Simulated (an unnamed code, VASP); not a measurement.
# The cost of calculations on Sr4Zr3TiO12

The system is a crystal of composition Sr4Zr3TiO12. A run at the HSE06 level (20 atoms, 2×2×2 k mesh) needed 2.9 min in VASP, on one NVIDIA H100 GPU and 1 MPI rank on an Intel Xeon Platinum 8481C (Sapphire Rapids).

Cell: 20 atoms, space group Im-3m, edges of 7.053 Å, angles of 109.5°, 13.50 Å³ per atom. Single points with forces and stress, computed with VASP 6.6.1. Settings: plane waves to 520 eV with PAW (O, Sr_sv, Ti_sv, Zr_sv); no spin polarisation.

| Method | k mesh | Gap (eV) | Pressure (GPa) | Largest force (eV/Å) | Wall time | Hardware | Notes |
| --- | --- | --- | --- | --- | --- | --- | --- |
| PBEsol | 2×2×2 | 2.70 | 0.5 | 0.007 | 2.0 min | 1 MPI rank, AMD EPYC 9R45 (Zen 5) |  |
| r²SCAN | 4×4×4 | 3.26 | 2.7 | 0.000 | 16 min | 1 MPI rank, AMD EPYC 9R45 (Zen 5) | also fields on a grid |
| HSE06 | 2×2×2 | 4.29 | 1.3 | 0.058 | 2.9 min | 1 × NVIDIA H100 + 1 MPI rank, Intel Xeon Platinum 8481C (Sapphire Rapids) | PRECFOCK = Fast |

No ratio to PBEsol is drawn for r²SCAN or HSE06, since the runs differ in hardware or settings. From PBEsol to HSE06 the gap goes from 2.70 to 4.29 eV. The times of r²SCAN and HSE06 include a first step with PBE, which took 3.5 min and 33 s.

The cell is the same as above. Single points with bands on a path, computed with the unnamed code. Settings: no spin polarisation. Each run used 8 threads of an Intel Xeon at 2.7 GHz.

| Method | Basis | k mesh | Gap (eV) | Pressure (GPa) | Largest force (eV/Å) | Notes |
| --- | --- | --- | --- | --- | --- | --- |
| PBEsol | PAW, 420 eV | 2×2×2 | 2.73 | 0.0 | 0.002 | also forces and stress |
| r²SCAN | PAW, 500 eV | 4×4×4 | 3.26 | 2.2 | 0.038 | also forces and stress |
| HSE06 | PAW, 420 eV | 2×2×2 | 4.31 | – | – | also fields on a grid |

No ratio to PBEsol is drawn for r²SCAN or HSE06, since the runs differ in settings. From PBEsol to HSE06 the gap goes from 2.73 to 4.31 eV.

Each step of the HSE06 (VASP) run was launched with `mpirun -np 1 vasp_std > vasp.out`.

Each time is the wall time of a single run on a shared host, where other jobs can slow it. Gaps are read on the k mesh, which can miss the band edges. Results belong to these settings; their convergence is not shown here.
